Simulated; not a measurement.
# CH6BLiOSi at 2 levels of theory: results, times and hardware

CH6BLiOSi (SMILES [Li][O][SiH](B)C) has 11 atoms, and is taken here as neutral and with spin multiplicity 1. A run at the r²SCAN-D4/def2-SVP level (99 basis functions) needed 2.5 s, on 2 threads of an Intel Xeon at 2.7 GHz. Every run below took under ten seconds.

Neighbour distances include: Si–O 1.61 Å, Si–C 1.92 Å, B–Si 1.96 Å, Li–O 1.59 Å. Single points, computed with an electronic-structure code. Each run used 2 threads of an Intel Xeon at 2.7 GHz.

| Method | Basis | Energy (hartree) | Wall time | Notes |
| --- | --- | --- | --- | --- |
| r²SCAN-D4 | def2-SVP (99 functions) | −438.52785 | 2.5 s | no search from other starts |
| HF | STO-3G (35 functions) | −432.10340 | 0.41 s |  |

No cost ratio is given, since the runs differ in settings.

The r²SCAN-D4/def2-SVP run was launched with `dft run input.yaml --threads 2 --pin off --max-ram 4350MiB --events-out events.jsonl --progress --plain --runs-dir runs`.

Each time is the wall time of a single run on a host shared with other jobs, which makes it rough. The program was a development build of December 2026, and later builds may differ in speed. Unless noted, its times include a search for a lower state from other starts. Results belong to these settings; their convergence is not shown here.
